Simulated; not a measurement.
# CH6OSSi2: results and run times by method

CH6OSSi2 (SMILES O=C([SiH3])S[SiH3]) has 11 atoms, and is taken here as neutral and with spin multiplicity 1. A run at the CCSD(T)/def2-TZVPP level (272 basis functions) needed 2.8 min, on 4 threads of an Arm Neoverse V1. Every run below took under five minutes.

Neighbour distances include: Si–S 2.16 Å, C–S 1.79 Å, Si–C 1.93 Å, C–O 1.21 Å. Single points, run with an electronic-structure code. Each run used 4 threads of an Arm Neoverse V1.

| Method | Basis | Energy (hartree) | Correlation energy (hartree) | HOMO–LUMO gap (eV) | Dipole (D) | Wall time | Notes |
| --- | --- | --- | --- | --- | --- | --- | --- |
| PBE-D4 | def2-TZVPP (272 functions) | −1093.60658 | – | 3.51 | 0.86 | 3.0 s | also forces |
| r²SCAN-D4 | def2-TZVPP (272 functions) | −1094.06337 | – | 3.91 | 0.91 | 6.0 s | also forces |
| PBE0-D4 | def2-TZVPP (272 functions) | −1093.69371 | – | 5.86 | – | 4.2 s |  |
| ωB97M-V | def2-TZVPP (272 functions) | −1094.08744 | – | 10.25 | 1.03 | 15 s | also forces |
| ωB97X-V | def2-TZVPP (272 functions) | −1094.01049 | – | 10.44 | – | 10 s |  |
| B2PLYP | def2-TZVPP (272 functions) | −1093.74625 | – | – | – | 7.0 s | 17 frozen orbitals |
| MP2 | def2-QZVPP (504 functions) | −1092.61914 | −0.87756 | – | – | 29 s | 17 frozen orbitals |
| CCSD(T) | def2-TZVPP (272 functions) | −1092.61610 | −0.90887 | – | – | 2.8 min | 17 frozen orbitals |

On like hardware and at like settings, r²SCAN-D4/def2-TZVPP took about 2.0 times as long as PBE-D4/def2-TZVPP, and ωB97M-V/def2-TZVPP about 5.1 times. No ratio to PBE-D4/def2-TZVPP is drawn for the other higher levels, since the runs differ in settings.

The CCSD(T)/def2-TZVPP run was launched with `dft run in.yaml --threads 4 --pin off --events-out ev --progress --plain --max-ram 10444MiB`.

Times are wall-clock times, each measured once on a host shared with other jobs, which makes it rough. The program was a development build of December 2026, and later builds may differ in speed. Unless noted, its times include a search for a lower state from other starts. The results hold for the settings shown, and need not be converged.
